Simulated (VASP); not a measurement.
# What PBEsol and r²SCAN cost for TaRh

The system is a crystal of composition TaRh. A run at the r²SCAN level (2 atoms, 11×11×11 k mesh) finished in 45 s in VASP, with 1 MPI rank on an Intel Xeon Platinum 8375C (Ice Lake). Every run below took under a minute.

Cell: 2 atoms, space group Pm-3m, edges of 3.134 Å, angles of 90°, 15.39 Å³ per atom. Single point, computed with VASP 6.6.1. Settings: plane waves to 520 eV with PAW (Rh_pv, Ta_pv); an 11×11×11 k mesh; no spin polarisation. r²SCAN took 45 s with 1 MPI rank on an Intel Xeon Platinum 8375C (Ice Lake). Result: no gap, pressure 11.1 GPa.

The time of r²SCAN includes a first step with PBE, which took 10 s.

Another cell: 2 atoms, space group Pm-3m, edges of 3.159 Å, angles of 90°, 15.77 Å³ per atom. Single point with fields on a grid, computed with VASP 6.6.1. Settings: plane waves to 520 eV with PAW (Rh_pv, Ta_pv); a 14×14×14 k mesh; no spin polarisation. PBEsol took 36 s with 1 MPI rank on an AMD EPYC 7R13 (Zen 3). Result: no gap, pressure −0.5 GPa.

Each step of the r²SCAN run was launched with `mpirun -np 1 vasp_std > vasp.out`.

Each time is the wall time of a single run on a host shared with other jobs, which makes it rough. The results hold for the settings shown, and need not be converged.
